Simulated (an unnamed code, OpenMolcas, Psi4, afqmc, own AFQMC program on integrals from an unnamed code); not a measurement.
How long does CCSDT(Q) take for GeSiH6?

GeSiH6 has 8 atoms, and is taken here as neutral and with spin multiplicity 1. A run at the CCSDT(Q)/cc-pVDZ level (75 basis functions) finished in 41 s in the unnamed code, on 1 thread of an Arm Neoverse V2.

Neighbour distances: Ge–Si 2.38 Å, Ge–H 1.54 Å, Si–H 1.49 Å. Single points, run with the unnamed code.

Method    Basis                       Energy (hartree)  Correlation energy (hartree)  HOMO–LUMO gap (eV)  Dipole (D)  Wall time  Hardware                   Notes
BLYP      cc-pVDZ (75 functions)      −2370.07633       –                             –                   –           1.5 s      1 thread, Arm Neoverse V2
PBE       cc-pVDZ (75 functions)      −2369.56413       –                             6.96                –           1.5 s      1 thread, Arm Neoverse V2
r²SCAN    cc-pVDZ (75 functions)      −2370.00623       –                             –                   –           3.6 s      1 thread, Arm Neoverse V2
HF        def2-SVP (80 functions)     −2386.92100       –                             7.05                0.06        1.8 s      1 thread, Arm Neoverse V2  scalar-relativistic; also forces
B3LYP     cc-pVDZ (75 functions)      −2370.12259       –                             –                   –           2.4 s      1 thread, Arm Neoverse V2
PBE0      cc-pVDZ (75 functions)      −2369.66000       –                             8.95                –           2.4 s      1 thread, Arm Neoverse V2
ωB97M-V   cc-pVDZ (75 functions)      −2369.88391       –                             12.73               –           9.0 s      1 thread, Arm Neoverse V2
B2PLYP    cc-pVDZ (75 functions)      −2369.48765       –                             –                   –           3.3 s      1 thread, Arm Neoverse V2  19 frozen orbitals
MP2       def2-SVP (80 functions)     −2367.63365       −0.20970                      –                   –           2.1 s      1 thread, Arm Neoverse V2  19 frozen orbitals; also forces
RPA@PBE   cc-pVDZ (75 functions)      −2368.15394       −0.44239                      –                   –           2.9 s      1 thread, Arm Neoverse V2  19 frozen orbitals
CCSD(T)   cc-pVDZ (75 functions)      −2368.01047       −0.26610                      –                   –           1.7 s      1 thread, Arm Neoverse V2  19 frozen orbitals
CCSD(T)   def2-TZVPP (174 functions)  −2368.11010       −0.31791                      –                   –           13 s       1 thread, Arm Neoverse V1  19 frozen orbitals
BCCD(T)   cc-pVDZ (75 functions)      −2368.01050       −0.26613                      –                   –           2.0 s      1 thread, Arm Neoverse V2  19 frozen orbitals
CCSDT(Q)  cc-pVDZ (75 functions)      −2368.01182       −0.26744                      –                   –           41 s       1 thread, Arm Neoverse V2  19 frozen orbitals

At the same numerical settings on the same kind of machine, RPA@PBE/cc-pVDZ took about 1.9 times as long as PBE/cc-pVDZ, CCSD(T)/cc-pVDZ about 1.1 times and CCSDT(Q)/cc-pVDZ about 27 times. No ratio to PBE/cc-pVDZ is drawn for MP2/def2-SVP or CCSD(T)/def2-TZVPP, since the runs differ in hardware or settings. CCSDT(Q)/cc-pVDZ lies 1.35 millihartree below CCSD(T)/cc-pVDZ.

The geometry is the same as above. Single point, run with afqmc (an in-house AFQMC program). Settings: cc-pVDZ (75 functions); 14 correlated electrons; integrals made beforehand. AFQMC/CISD (phaseless, with the CISD trial state; statistical error 0.44 millihartree) result: energy −2368.01148 hartree.

Neighbour distances: Ge–Si 2.38 Å, Ge–H 1.54 Å, Si–H 1.49 Å. Single points, run with Psi4 1.11. Settings: cc-pVDZ (75 functions).

Method   Energy (hartree)  Correlation energy (hartree)  HOMO–LUMO gap (eV)  Dipole (D)  Hardware                                             Notes
PBE      −2369.56411       –                             6.97                0.07        1 thread, Intel Xeon 6975P-C (Granite Rapids)        also forces
r²SCAN   −2370.00602       –                             7.61                0.08        1 thread, Intel Xeon 6975P-C (Granite Rapids)        also forces
HF       −2367.74435       –                             14.73               0.14        1 thread, Intel Xeon 6975P-C (Granite Rapids)        also forces
ωB97M-V  −2369.88390       –                             12.73               0.11        1 thread, Intel Xeon Platinum 8259CL (Cascade Lake)
B2PLYP   −2369.49542       –                             –                   –           1 thread, Intel Xeon Platinum 8259CL (Cascade Lake)  14 frozen orbitals; density fitting for correlation
MP2      −2367.97589       −0.23153                      –                   –           1 thread, Intel Xeon 6975P-C (Granite Rapids)        14 frozen orbitals
MP3      −2368.01588       −0.27152                      –                   –           1 thread, Intel Xeon Platinum 8259CL (Cascade Lake)  14 frozen orbitals
CCSD(T)  −2368.03263       −0.28828                      –                   –           1 thread, Intel Xeon 6975P-C (Granite Rapids)        14 frozen orbitals

MP2 gives 80 % of the correlation energy of CCSD(T).

The geometry is the same as just above. Single points, run with OpenMolcas 26.06. Settings: cc-pVDZ (75 functions). Each run used 1 thread of an AMD EPYC 7R43 (Zen 3).

Method   Energy (hartree)  Correlation energy (hartree)  HOMO–LUMO gap (eV)  Dipole (D)  Notes
PBE      −2369.56411       –                             6.97                0.07        also forces
r²SCAN   −2370.00614       –                             7.61                0.08        also forces
HF       −2367.74435       –                             14.73               0.14        also forces
PBE0     −2369.65999       –                             8.95                0.08        also forces
B2PLYP   −2369.49546       –                             –                   –           14 frozen orbitals
MP2      −2367.97589       −0.23153                      –                   –           14 frozen orbitals
CCSD(T)  −2368.03263       −0.28828                      –                   –           14 frozen orbitals

MP2 gives 80 % of the correlation energy of CCSD(T).

The CCSDT(Q)/cc-pVDZ run was launched with:
    dft run in.yaml --threads 1 --pin off --events-out ev --progress --plain --max-ram 2393MiB

Each time is the wall time of a single run on a host shared with other jobs, which makes it rough. The times of the unnamed code are those of a development build of December 2026. Unless noted, its times include a search for a lower state from other starts. The results hold for the settings shown, and need not be converged.
